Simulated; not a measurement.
# C4H2FNO: results and run times by method

C4H2FNO (SMILES N#CC1OC=C1F) has 9 atoms, and is taken here as neutral and with spin multiplicity 1. A run at the r²SCAN-D4/def2-SVP level (108 basis functions) needed 1.7 s, on 2 threads of an Intel Xeon at 2.7 GHz. Every run below took under ten seconds.

Neighbour distances include: C–F 1.33 Å, C–O 1.39 to 1.45 Å, C–N 1.14 Å, C–C 1.33 to 1.51 Å. Single points, computed with an electronic-structure code. Each one ran with 2 threads of an Intel Xeon at 2.7 GHz.

| Method | Basis | Energy (hartree) | Wall time | Notes |
| --- | --- | --- | --- | --- |
| r²SCAN-D4 | def2-SVP (108 functions) | −382.83410 | 1.7 s | no search from other starts |
| HF | STO-3G (37 functions) | −376.29343 | 0.24 s |  |

No ratio is drawn from the two times, since the runs differ in settings.

The r²SCAN-D4/def2-SVP run was launched with `dft run input.yaml --threads 2 --pin off --max-ram 4350MiB --events-out events.jsonl --progress --plain --runs-dir runs`.

Each time is the wall time of a single run on a host shared with other jobs, which makes it rough. The program was a development build of December 2026, and later builds may differ in speed. Unless noted, its times include a search for a lower state from other starts. Results belong to these settings; their convergence is not shown here.
